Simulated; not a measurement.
# Timings for C2H4OZn: PBE, CCSD(T) and more

C2H4OZn has 8 atoms, and is taken here as neutral and with spin multiplicity 1. A run at the CCSD(T)/def2-TZVPP level (213 basis functions) finished in 67 s, on 4 threads of an Arm Neoverse V1. Every run below took under five minutes.

Neighbour distances: C–O 1.20 Å, C–C 1.49 Å, C–H 1.09 to 1.11 Å. No bond of normal length joins C2H4O and Zn, which come within 3.21 Å. Single points, run with an electronic-structure code. Each one ran with 4 threads of an Arm Neoverse V1.

| Method | Basis | Energy (hartree) | Correlation energy (hartree) | HOMO–LUMO gap (eV) | Dipole (D) | Wall time | Notes |
| --- | --- | --- | --- | --- | --- | --- | --- |
| PBE-D4 | def2-TZVPP (213 functions) | −1932.84311 | – | 3.32 | 2.92 | 1.9 s | also forces |
| r²SCAN-D4 | def2-TZVPP (213 functions) | −1933.18237 | – | 3.78 | 3.09 | 3.6 s | also forces |
| B3LYP-D4 | def2-TZVPP (213 functions) | −1933.36042 | – | 4.95 | 3.04 | 3.1 s | also forces |
| PBE0-D4 | def2-TZVPP (213 functions) | −1932.86360 | – | 5.28 | – | 1.9 s |  |
| ωB97X-V | def2-TZVPP (213 functions) | −1933.06377 | – | 9.53 | – | 5.5 s |  |
| B2PLYP | def2-TZVPP (213 functions) | −1932.89010 | – | – | – | 3.8 s | 12 frozen orbitals |
| MP2 | def2-QZVPP (391 functions) | −1931.96687 | −1.13298 | – | – | 13 s | 12 frozen orbitals |
| CCSD(T) | def2-TZVPP (213 functions) | −1931.86189 | −1.07523 | – | – | 67 s | 12 frozen orbitals |

On like hardware and at like settings, r²SCAN-D4/def2-TZVPP took about 1.9 times as long as PBE-D4/def2-TZVPP, and B3LYP-D4/def2-TZVPP about 1.6 times. No ratio to PBE-D4/def2-TZVPP is drawn for the other higher levels, since the runs differ in settings.

The CCSD(T)/def2-TZVPP run was launched with `dft run in.yaml --threads 4 --pin off --events-out ev --progress --plain --max-ram 10444MiB`.

Each time is the wall time of a single run on a shared host, where other jobs can slow it. The program was a development build of December 2026, and later builds may differ in speed. Unless noted, its times include a search for a lower state from other starts. Results belong to these settings; their convergence is not shown here.
